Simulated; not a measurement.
C5H6Cl2 at 3 levels of theory: results, times and hardware

C5H6Cl2 (SMILES ClC1=CCC(Cl)C1) has 13 atoms, and is taken here as neutral and with spin multiplicity 1. A run at the CCSD(T)/def2-SVP level (136 basis functions) needed 23 s, on 4 threads of an Arm Neoverse V1. Every run below took under a minute.

Neighbour distances: C–Cl 1.73 to 1.82 Å, C–C 1.34 to 1.55 Å, C–H 1.09 to 1.11 Å. Single points, run with an electronic-structure code. Each run used 4 threads of an Arm Neoverse V1.

Method   Basis                       Energy (hartree)  Correlation energy (hartree)  Wall time  Notes
MP2      def2-TZVPP (323 functions)  −1113.10515       −1.19738                      12 s       15 frozen orbitals
CCSD(T)  def2-SVP (136 functions)    −1112.42160       −1.04333                      23 s       15 frozen orbitals

No cost ratio is given, since the runs differ in settings.

Another geometry was used too. Neighbour distances: C–Cl 1.71 to 1.78 Å, C–C 1.32 to 1.54 Å, C–H 1.07 to 1.09 Å. Single point, run with an electronic-structure code. Settings: def2-SVP (136 functions); no search from other starts. r²SCAN-D4 took 2.4 s on 4 threads of an Arm Neoverse V1. Result: energy −1113.92232 hartree.

The CCSD(T)/def2-SVP run was launched with:
    dft run input.yaml --threads 4 --pin off --max-ram 7830MiB --events-out events.jsonl --progress --plain --runs-dir runs

Times are wall-clock times, each measured once on a shared host, where other jobs can slow it. The times of the program are those of a development build of December 2026. Unless noted, its times include a search for a lower state from other starts. Results belong to these settings; their convergence is not shown here.
